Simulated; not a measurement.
# How long does r²SCAN take for GeSbH2O2?

GeSbH2O2 has 6 atoms, and is taken here with a charge of +1 and with spin multiplicity 1. A run at the r²SCAN-D4/def2-SVP level (96 basis functions) took 3.9 s, on 1 thread of an Arm Neoverse V2. Every run below took under ten seconds.

Neighbour distances: Sb–O 2.46 Å, Ge–O 1.82 to 1.83 Å, O–H 0.96 Å. Single points, computed with an electronic-structure code. Hardware for each run: 1 thread of an Arm Neoverse V2.

| Method | Basis | Energy (hartree) | Wall time | Notes |
| --- | --- | --- | --- | --- |
| r²SCAN-D4 | def2-SVP (96 functions) | −2468.28228 | 3.9 s | no search from other starts; core potential |
| HF | STO-3G (57 functions) | −8451.80244 | 0.90 s |  |

No ratio is drawn from the two times, since the runs differ in settings.

The r²SCAN-D4/def2-SVP run was launched with `dft run input.yaml --threads 1 --pin off --max-ram 2610MiB --events-out events.jsonl --progress --plain --runs-dir runs`.

Times are wall-clock times, each measured once on a shared host, where other jobs can slow it. The times of the program are those of a development build of December 2026. Unless noted, its times include a search for a lower state from other starts. Results belong to these settings; their convergence is not shown here.
